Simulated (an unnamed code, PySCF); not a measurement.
# CH6N2Si2 at 13 levels of theory: results, times and hardware

CH6N2Si2 (SMILES N#C[SiH2]N[SiH3]) has 11 atoms, and is taken here as neutral and with spin multiplicity 1. A run at the CCSD(T)/def2-TZVPP level (261 basis functions) took 2.3 min in the unnamed code, on 4 threads of an Arm Neoverse V1.

Neighbour distances include: Si–N 1.71 to 1.74 Å, Si–C 1.86 Å, C–N 1.15 Å, Si–H 1.48 to 1.49 Å. Single points, computed with the unnamed code. Each one ran with 4 threads of an Arm Neoverse V1.

| Method | Basis | Energy (hartree) | Correlation energy (hartree) | HOMO–LUMO gap (eV) | Dipole (D) | Wall time | Notes |
| --- | --- | --- | --- | --- | --- | --- | --- |
| LDA | def2-TZVPP (261 functions) | −726.70740 | – | 4.92 | – | 1.3 s |  |
| revPBE-D4 | def2-TZVPP (261 functions) | −730.17526 | – | 5.12 | – | 2.1 s |  |
| B97M-V | def2-TZVPP (261 functions) | −730.15443 | – | 5.68 | – | 9.0 s |  |
| r²SCAN-D4 | def2-TZVPP (261 functions) | −730.18227 | – | 5.65 | 3.82 | 5.5 s | also forces |
| HSE06-D4 | def2-TZVPP (261 functions) | −729.87875 | – | 6.57 | – | 3.4 s |  |
| PBE0-D4 | def2-TZVPP (261 functions) | −729.90046 | – | 7.34 | – | 3.3 s |  |
| r²SCAN0-D4 | def2-TZVPP (261 functions) | −730.15402 | – | 7.73 | – | 6.0 s |  |
| B2PLYP | def2-TZVPP (261 functions) | −729.96761 | – | – | – | 6.0 s | 13 frozen orbitals |
| MP2 | def2-QZVPP (491 functions) | −729.13927 | −0.84590 | – | – | 23 s | 13 frozen orbitals |
| RPA@PBE | def2-TZVPP (261 functions) | −729.53694 | −1.33204 | – | – | 5.5 s | 13 frozen orbitals |
| CCSD(T) | def2-TZVPP (261 functions) | −729.13689 | −0.86860 | – | – | 2.3 min | 13 frozen orbitals |

On like hardware and at like settings, B2PLYP/def2-TZVPP took about 4.6 times as long as LDA/def2-TZVPP, RPA@PBE/def2-TZVPP about 4.3 times and CCSD(T)/def2-TZVPP about 110 times. No ratio to LDA/def2-TZVPP is drawn for r²SCAN-D4/def2-TZVPP or MP2/def2-QZVPP, since the runs differ in settings.

Another geometry was used too. Neighbour distances include: Si–N 1.72 to 1.75 Å, Si–C 1.87 Å, C–N 1.16 Å, Si–H 1.49 Å. NMR calculations, computed with PySCF 2.14.0 (with in-house routines). Settings: pcSseg-2 (278 functions); density fitting. Each one ran with 1 thread of an Arm Neoverse V2.

| Method | Mean C shielding (ppm) | Mean H shielding (ppm) | HOMO–LUMO gap (eV) |
| --- | --- | --- | --- |
| PBE | 53.2 | 27.05 | 4.97 |
| PBE0 | 53.5 | 27.25 | 7.23 |

The CCSD(T)/def2-TZVPP run was launched with `dft run in.yaml --threads 4 --pin off --events-out ev --progress --plain --max-ram 10444MiB`.

Times are wall-clock times, each measured once on a host shared with other jobs, which makes it rough. The unnamed code was a development build of December 2026, and later builds may differ in speed. Unless noted, its times include a search for a lower state from other starts. Results belong to these settings; their convergence is not shown here.
